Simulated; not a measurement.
# What PBE and r²SCAN cost for Ca5P8

The system is a crystal of composition Ca5P8. A run at the r²SCAN level (13 atoms, 6×6×5 k mesh) finished in 3.3 min, on 1 thread of an Arm Neoverse V1. Every run below took under five minutes.

Cell: 13 atoms, space group C2/m, edges of 6.882, 6.882 and 7.496 Å, angles of 99°, 99° and 119.7°, 22.55 Å³ per atom. Single points with forces and stress, computed with an electronic-structure code. Settings: no spin polarisation.
- PBE (plane waves to 420 eV with PAW; 4×4×4 mesh): 15 s on 1 thread of an Intel Xeon 6975P-C (Granite Rapids); gap 1.46 eV, pressure 0.7 GPa, largest force 0.274 eV/Å
- r²SCAN (plane waves to 500 eV with PAW; 6×6×5 mesh; also populations, fields on a grid and field gradients): 3.3 min on 1 thread of an Arm Neoverse V1; gap 1.45 eV, pressure 0.0 GPa, largest force 0.099 eV/Å

No cost ratio is given, since the runs differ in hardware and settings.

The r²SCAN run was launched with `dft run input.yaml --threads 1 --pin off --max-ram 2560MiB --backend cpu --events-out ev --progress --plain --runs-dir out`.

Each time is the wall time of a single run on a host shared with other jobs, which makes it rough. The program was a development build of December 2026, and later builds may differ in speed. Gaps are read on the k mesh, which can miss the band edges. The results hold for the settings shown, and need not be converged.
